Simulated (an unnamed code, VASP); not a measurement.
# How long does HSE06 take for Si31?

The system is a supercell of composition Si31. A run at the HSE06 level (31 atoms, 1×1×1 k mesh) took 2.1 min in VASP, on one NVIDIA H100 GPU and 1 MPI rank on an AMD EPYC 7R13 (Zen 3).

Cell: 31 atoms, edges of 9.474 Å, angles of 109.5°, 21.11 Å³ per atom. Single point with forces and stress, run with VASP 6.6.1. Settings: plane waves to 520 eV with PAW (Si); a 1×1×1 k mesh; no spin polarisation. HSE06 (PRECFOCK = Fast) took 2.1 min on one NVIDIA H100 GPU and 1 MPI rank on an AMD EPYC 7R13 (Zen 3). Result: gap 0.74 eV, pressure −3.5 GPa, largest force 0.218 eV/Å.

The time of HSE06 includes a first step with PBE, which took 33 s.

Another structure of this composition, at the start: 31 atoms, edges of 9.474 Å, angles of 109.5°, 21.12 Å³ per atom. Relaxation of the atoms, computed with the unnamed code. Further output: fields on a grid. Settings: plane waves to 420 eV with PAW; a 2×2×2 shifted k mesh; no spin polarisation; PBE. Result: no gap.

Each step of the HSE06 run was launched with `mpirun -np 1 vasp_gam > vasp.out`.

Times are wall-clock times, each measured once on a host shared with other jobs, which makes it rough. Other jobs may have used the GPU too. The unnamed code was a development build of December 2026. Gaps lie between the cell's highest filled and lowest empty level on the k mesh. The 1×1×1 mesh is coarse, and a denser one would cost more. Results belong to these settings; their convergence is not shown here.
